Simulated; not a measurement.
CH7BOSSi at 11 levels of theory: results, times and hardware

CH7BOSSi (SMILES OBCS[SiH3]) has 12 atoms, and is taken here as neutral and with spin multiplicity 1. A run at the CCSD(T)/def2-TZVPP level (275 basis functions) needed 2.9 min, on 4 threads of an Intel Xeon Platinum 8259CL (Cascade Lake).

Neighbour distances include: Si–S 2.12 Å, C–S 1.83 Å, B–O 1.35 Å, B–C 1.57 Å. Single points, run with an electronic-structure code. Each run used 4 threads of an Intel Xeon Platinum 8259CL (Cascade Lake).

Method      Basis                       Energy (hartree)  Correlation energy (hartree)  HOMO–LUMO gap (eV)  Dipole (D)  Wall time  Notes
LDA         def2-TZVPP (275 functions)  −826.45787        –                             3.96                –           2.0 s
BLYP-D4     def2-TZVPP (275 functions)  −830.17868        –                             4.16                –           3.9 s
B97M-V      def2-TZVPP (275 functions)  −830.03490        –                             4.88                –           12 s
r²SCAN-D4   def2-TZVPP (275 functions)  −830.08802        –                             4.78                1.94        6.5 s      also forces
HSE06-D4    def2-TZVPP (275 functions)  −829.77663        –                             5.58                –           7.0 s
PBE0-D4     def2-TZVPP (275 functions)  −829.79917        –                             6.36                –           4.9 s
r²SCANh-D4  def2-TZVPP (275 functions)  −830.07897        –                             5.57                –           7.5 s
PBE-QIDH    def2-TZVPP (275 functions)  −829.60294        –                             –                   –           8.0 s      13 frozen orbitals
MP2         def2-QZVPP (521 functions)  −829.01259        −0.87787                      –                   –           60 s       13 frozen orbitals
RPA@PBE     def2-TZVPP (275 functions)  −829.43783        −1.39226                      –                   –           10 s       13 frozen orbitals
CCSD(T)     def2-TZVPP (275 functions)  −829.01452        −0.90685                      –                   –           2.9 min    13 frozen orbitals

On like hardware and at like settings, PBE-QIDH/def2-TZVPP took about 4.1 times as long as LDA/def2-TZVPP, RPA@PBE/def2-TZVPP about 5.1 times and CCSD(T)/def2-TZVPP about 88 times. No ratio to LDA/def2-TZVPP is drawn for r²SCAN-D4/def2-TZVPP or MP2/def2-QZVPP, since the runs differ in settings.

Times are wall-clock times, each measured once on a shared host, where other jobs can slow it. The times of the program are those of a development build of December 2026. Unless noted, its times include a search for a lower state from other starts. The results hold for the settings shown, and need not be converged.
